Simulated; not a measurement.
# The cost of calculations on MgIr4C3

The system is a crystal of composition MgIr4C3. A run at the r²SCAN level (8 atoms, 8×8×8 k mesh) needed 30 s, on 1 thread of an Intel Xeon Platinum 8488C (Sapphire Rapids).

Cell: 8 atoms, space group I4/mmm, edges of 5.518 Å, angles of 107.2°, 107.2° and 114.2°, 16.09 Å³ per atom. Single points with forces and stress, run with an electronic-structure code. Settings: no spin polarisation. Each one ran with 1 thread of an Intel Xeon Platinum 8488C (Sapphire Rapids).

| Method | Basis | k mesh | Gap (eV) | Pressure (GPa) | Largest force (eV/Å) | Wall time |
| --- | --- | --- | --- | --- | --- | --- |
| PBE | PAW, 420 eV | 6×6×6 | none | 0.1 | 0.008 | 7.6 s |
| r²SCAN | PAW, 500 eV | 8×8×8 | none | −3.3 | 0.179 | 30 s |

No ratio is drawn from the two times, since the runs differ in settings.

The r²SCAN run was launched with `dft run input.yaml --threads 1 --pin off --max-ram 2560MiB --backend cpu --events-out ev --progress --plain --runs-dir out`.

Times are wall-clock times, each measured once on a shared host, where other jobs can slow it. The program was a development build of December 2026, and later builds may differ in speed. The results hold for the settings shown, and need not be converged.
